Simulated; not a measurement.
# The cost of calculations on C6H8FN

C6H8FN (SMILES N#CC1(F)CCCC1) has 16 atoms, and is taken here as neutral and with spin multiplicity 1. A run at the CCSD(T)/def2-SVP level (152 basis functions) finished in 92 s, on 2 threads of an Arm Neoverse V1. Every run below took under five minutes.

Neighbour distances: C–F 1.40 Å, C–N 1.17 Å, C–C 1.47 to 1.56 Å, C–H 1.11 Å. Single points, run with an electronic-structure code. Each one ran with 2 threads of an Arm Neoverse V1.

| Method | Basis | Energy (hartree) | Correlation energy (hartree) | Wall time | Notes |
| --- | --- | --- | --- | --- | --- |
| MP2 | def2-TZVPP (360 functions) | −387.31595 | −1.42891 | 23 s | 8 frozen orbitals |
| CCSD(T) | def2-SVP (152 functions) | −386.70184 | −1.25716 | 92 s | 8 frozen orbitals |

No ratio is drawn from the two times, since the runs differ in settings.

Another geometry was used too. Neighbour distances: C–F 1.39 Å, C–N 1.14 Å, C–C 1.45 to 1.54 Å, C–H 1.09 Å. Single point, computed with an electronic-structure code. Settings: def2-SVP (152 functions); no search from other starts. r²SCAN-D4 took 3.9 s on 2 threads of an Arm Neoverse V1. Result: energy −387.52300 hartree, HOMO–LUMO gap 7.48 eV.

The CCSD(T)/def2-SVP run was launched with `dft run input.yaml --threads 2 --pin off --max-ram 5220MiB --events-out events.jsonl --progress --plain --runs-dir runs`.

Times are wall-clock times, each measured once on a host shared with other jobs, which makes it rough. The program was a development build of December 2026, and later builds may differ in speed. Unless noted, its times include a search for a lower state from other starts. The results hold for the settings shown, and need not be converged.
